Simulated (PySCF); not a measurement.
# How long does MP2 take for C2H4F2Si?

C2H4F2Si (SMILES FC(F)=C[SiH3]) has 9 atoms, and is taken here as neutral and with spin multiplicity 1. A run at the MP2/def2-TZVP level (185 basis functions) needed 5.2 min in PySCF, on 1 thread of an Intel Xeon at 2.5 GHz (Skylake/Cascade Lake). Every run below took under ten minutes.

Neighbour distances include: Si–C 1.88 Å, C–F 1.33 Å, C–C 1.31 Å, Si–H 1.46 Å. Single points with forces, computed with PySCF 2.14.0. Hardware for each run: 1 thread of an Intel Xeon at 2.5 GHz (Skylake/Cascade Lake).

| Method | Basis | Energy (hartree) | Correlation energy (hartree) | HOMO–LUMO gap (eV) | Dipole (D) | Wall time | Notes |
| --- | --- | --- | --- | --- | --- | --- | --- |
| r²SCAN | 6-311+G** (142 functions) | −567.69781 | – | 6.04 | 1.30 | 3.1 min |  |
| HF | def2-SVP (94 functions) | −565.53135 | – | 14.80 | 1.46 | 14 s |  |
| B3LYP | cc-pVTZ (210 functions) | −567.90615 | – | 7.40 | 1.11 | 7.7 min |  |
| PBE0 | def2-SVP (94 functions) | −567.05320 | – | 7.93 | 1.06 | 56 s |  |
| MP2 | def2-TZVP (185 functions) | −566.89499 | −0.92171 | – | – | 5.2 min | 9 frozen orbitals |

On like hardware and at like settings, PBE0/def2-SVP took about 3.9 times as long as HF/def2-SVP. No ratio to HF/def2-SVP is drawn for B3LYP/cc-pVTZ or MP2/def2-TZVP, since the runs differ in settings.

The MP2/def2-TZVP run was launched with `OMP_NUM_THREADS=1 python calc.py`.

Times are wall-clock times, each measured once on a shared host, where other jobs can slow it. Results belong to these settings; their convergence is not shown here.
